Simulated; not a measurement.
# BN: results and run times by method

The system is a periodic cell of composition BN. A run at the HSE06 level (128 atoms, 1×1×1 shifted k mesh) took 40 s, on one NVIDIA H100 GPU and 4 threads of an AMD EPYC 7R13 (Zen 3). Every run below took under a minute.

Cell: 128 atoms, space group P6_3/mmc, edges of 9.953, 9.953 and 12.991 Å, angles of 90°, 90° and 120°, 8.71 Å³ per atom. Single points with forces, run with an electronic-structure code. Settings: a 1×1×1 shifted k mesh; no spin polarisation. Each run used one NVIDIA H100 GPU and 4 threads of an AMD EPYC 7R13 (Zen 3).
- PBE (plane waves to 420 eV with PAW (an earlier set)): 5.9 s; gap 4.41 eV, largest force 0.026 eV/Å
- r²SCAN (plane waves to 500 eV with PAW (an earlier set); also stress): 2.6 s; gap 4.99 eV, pressure 4.3 GPa, largest force 0.027 eV/Å
- HSE06 (plane waves to 420 eV with PAW (an earlier set); also stress): 40 s; gap 5.76 eV, pressure 3.2 GPa, largest force 0.025 eV/Å

No ratio to PBE is drawn for r²SCAN or HSE06, since the runs differ in settings. From PBE to HSE06 the gap goes from 4.41 to 5.76 eV.

Times are wall-clock times, each measured once on a host shared with other jobs, which makes it rough. Other jobs may have used the GPU too. The program was a development build of December 2026, and later builds may differ in speed. Gaps are read on the k mesh, which can miss the band edges. The 1×1×1 mesh is coarse, and a denser one would cost more. Results belong to these settings; their convergence is not shown here.
